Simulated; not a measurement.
# The cost of calculations on Na6S2O8ClF

The system is a crystal of composition Na6S2O8ClF. A run at the HSE06 level (18 atoms, 4×4×4 k mesh) needed 99 s, on one NVIDIA H100 GPU and 4 threads of an AMD EPYC 7R13 (Zen 3). Every run below took under five minutes.

Cell: 18 atoms, space group Fm-3m, edges of 7.096 Å, angles of 60°, 14.03 Å³ per atom. Single points with forces, stress and bands on a path, computed with an electronic-structure code. Settings: a 4×4×4 k mesh; no spin polarisation. Hardware for each run: one NVIDIA H100 GPU and 4 threads of an AMD EPYC 7R13 (Zen 3).

| Method | Basis | Gap (eV) | Pressure (GPa) | Largest force (eV/Å) | Wall time | Notes |
| --- | --- | --- | --- | --- | --- | --- |
| PBE | PAW, 420 eV | 5.00 | 3.8 | 0.627 | 11 s |  |
| r²SCAN | PAW, 500 eV | 5.62 | 0.0 | 0.002 | 12 s | also fields on a grid |
| HSE06 | PAW, 420 eV | 6.72 | 0.0 | 0.465 | 99 s |  |
| PBE0 | PAW, 420 eV | 7.49 | −0.1 | 0.473 | 90 s |  |

No ratio to PBE is drawn for r²SCAN, HSE06 or PBE0, since the runs differ in settings. From PBE to HSE06 the gap goes from 5.00 to 6.72 eV.

Starting cell: 18 atoms, space group Fm-3m, edges of 7.128 Å, angles of 60°, 14.22 Å³ per atom. Relaxation of cell and atoms, run with an electronic-structure code. Settings: plane waves to 500 eV with PAW (an earlier set); a 6×6×6 k mesh; no spin polarisation. r²SCAN took 81 s on 6 threads of an Arm Neoverse N1. Result: relaxed volume 14.05 Å³/atom, gap 5.62 eV.

The r²SCAN (relaxation) run was launched with `dft run input.yaml --threads 6 --pin off --max-ram 14336MiB --backend cpu --events-out ev --progress --plain --runs-dir out`.

Each time is the wall time of a single run on a host shared with other jobs, which makes it rough. Other jobs may have used the GPU too. The times of the program are those of a development build of December 2026. Gaps are read on the k mesh, which can miss the band edges. The results hold for the settings shown, and need not be converged.
